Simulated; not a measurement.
# GaSi2H6Cl at 2 levels of theory: results, times and hardware

GaSi2H6Cl (SMILES [SiH2]1[SiH2][GaH2-][Cl+]1) has 10 atoms, and is taken here as neutral and with spin multiplicity 1. A run at the r²SCAN-D4/def2-SVP level (116 basis functions) took 1.5 s, on 2 threads of an Intel Xeon 6975P-C (Granite Rapids).

Neighbour distances include: Ga–Cl 2.33 Å, Ga–Si 2.41 Å, Si–Cl 2.21 Å, Si–Si 2.38 Å. Single points, run with an electronic-structure code. Each run used 2 threads of an Intel Xeon 6975P-C (Granite Rapids).

| Method | Basis | Energy (hartree) | HOMO–LUMO gap (eV) | Wall time | Notes |
| --- | --- | --- | --- | --- | --- |
| r²SCAN-D4 | def2-SVP (116 functions) | −2967.00214 | 4.60 | 1.5 s | no search from other starts |
| HF | STO-3G (51 functions) | −2930.22795 | – | 0.26 s |  |

No ratio is drawn from the two times, since the runs differ in settings.

The r²SCAN-D4/def2-SVP run was launched with `dft run input.yaml --threads 2 --pin off --max-ram 4350MiB --events-out events.jsonl --progress --plain --runs-dir runs`.

Times are wall-clock times, each measured once on a host shared with other jobs, which makes it rough. The program was a development build of December 2026, and later builds may differ in speed. Unless noted, its times include a search for a lower state from other starts. Results belong to these settings; their convergence is not shown here.
